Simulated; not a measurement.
# What PBEsol and HSE06 cost for FeGe64

The system is a supercell of composition FeGe64 with a charge of +2 per cell. A run at the HSE06 level (65 atoms, 1×1×1 shifted k mesh) finished in 2.7 min, on one NVIDIA GB300 GPU and 8 threads of an Arm Neoverse V2. Every run below took under five minutes.

Cell: 65 atoms, edges of 11.351 Å, angles of 90°, 22.50 Å³ per atom. Single point with forces, populations and analysis of states, computed with an electronic-structure code. Settings: plane waves to 420 eV with PAW; a 1×1×1 shifted k mesh; spin-polarised; symmetry off. HSE06 took 2.7 min on one NVIDIA GB300 GPU and 8 threads of an Arm Neoverse V2. Result: largest force 0.677 eV/Å.

At one k point in this cell, the results of HSE06 may be off. The forces show that the atoms are well away from equilibrium.

Starting cell: 65 atoms, edges of 11.351 Å, angles of 90°, 22.50 Å³ per atom. Its atoms' positions may differ from those above. Relaxation of the atoms, computed with an electronic-structure code. Further output: populations. Settings: plane waves to 420 eV with PAW; a 1×1×1 shifted k mesh; spin-polarised; symmetry off. PBEsol took 19 s on one NVIDIA GB300 GPU and 8 threads of an Arm Neoverse V2. Result: gap 0.32 eV, net moment 4.00 μB.

The HSE06 run was launched with `dft run in.yaml --threads 8 --pin off --max-ram 118750MiB --runs-dir r --events-out ev --progress --plain --backend cuda --devices 0,`.

Times are wall-clock times, each measured once on a shared host, where other jobs can slow it. Other jobs may have used the GPU too. The times of the program are those of a development build of December 2026. With spin, its times can include a search for a lower state. Gaps lie between the cell's highest filled and lowest empty level on the k mesh. Results belong to these settings; their convergence is not shown here.
